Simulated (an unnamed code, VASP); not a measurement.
The cost of calculations on Be3CdSe4

The system is a crystal of composition Be3CdSe4. A relaxation of cell and atoms at the r²SCAN+rVV10 level (8 atoms, 4×4×4 k mesh) took 17 min in VASP, with 1 MPI rank on an Intel Xeon.

Starting cell: 8 atoms, space group Pm-3m, edges of 5.149 Å, angles of 90°, 17.07 Å³ per atom. Relaxation of cell and atoms, computed with VASP 6.6.1. Settings: plane waves to 660 eV with PAW (Be, Cd, Se); a 4×4×4 k mesh; no spin polarisation. r²SCAN+rVV10 took 17 min with 1 MPI rank on an Intel Xeon. Result: relaxed volume 17.52 Å³/atom, no gap.

The time of r²SCAN+rVV10 includes a first relaxation with PBE, which took 1.9 min.

Starting cell: 8 atoms, space group P1, edges of 5.163, 5.167 and 5.149 Å, angles of 90.7°, 89.9° and 90.1°, 17.17 Å³ per atom. Relaxation of cell and atoms, run with the unnamed code. Settings: plane waves to 420 eV with PAW; a 4×4×4 k mesh; no spin polarisation; PBEsol. Result: relaxed volume 19.42 Å³/atom, gap 2.16 eV.

Each step of the r²SCAN+rVV10 run was launched with:
    mpirun -np 1 vasp_std > vasp.out

Each time is the wall time of a single run on a host shared with other jobs, which makes it rough. The unnamed code was a development build of December 2026. Gaps are read on the k mesh, which can miss the band edges. Results belong to these settings; their convergence is not shown here.
